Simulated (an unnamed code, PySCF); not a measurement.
# The cost of calculations on CH8NSi2

CH8NSi2 (SMILES C[N+](=[SiH2])[SiH3]) has 12 atoms, and is taken here with a charge of +1 and with spin multiplicity 1.

Neighbour distances: Si–N 1.67 to 1.84 Å, C–N 1.47 Å, Si–H 1.45 to 1.46 Å, C–H 1.09 Å. Single points, run with the unnamed code. Each one ran with 2 threads of an Arm Neoverse V1.

| Method | Basis | Energy (hartree) | Wall time | Notes |
| --- | --- | --- | --- | --- |
| r²SCAN-D4 | def2-SVP (104 functions) | −676.02203 | 2.1 s | no search from other starts |
| HF | STO-3G (36 functions) | −666.87078 | 0.16 s |  |

No cost ratio is given, since the runs differ in settings.

Another geometry was used too. Neighbour distances: Si–N 1.67 to 1.85 Å, C–N 1.47 Å, Si–H 1.45 to 1.46 Å, C–H 1.09 Å. Single point, run with PySCF 2.14.0 (with in-house routines). Settings: def2-TZVP (184 functions); density fitting; B3LYP-D3(BJ). Result: energy −676.51501 hartree, HOMO–LUMO gap 5.11 eV.

The r²SCAN-D4/def2-SVP run was launched with `dft run input.yaml --threads 2 --pin off --max-ram 4350MiB --events-out events.jsonl --progress --plain --runs-dir runs`.

Times are wall-clock times, each measured once on a host shared with other jobs, which makes it rough. The unnamed code was a development build of December 2026, and later builds may differ in speed. Unless noted, its times include a search for a lower state from other starts. Results belong to these settings; their convergence is not shown here.
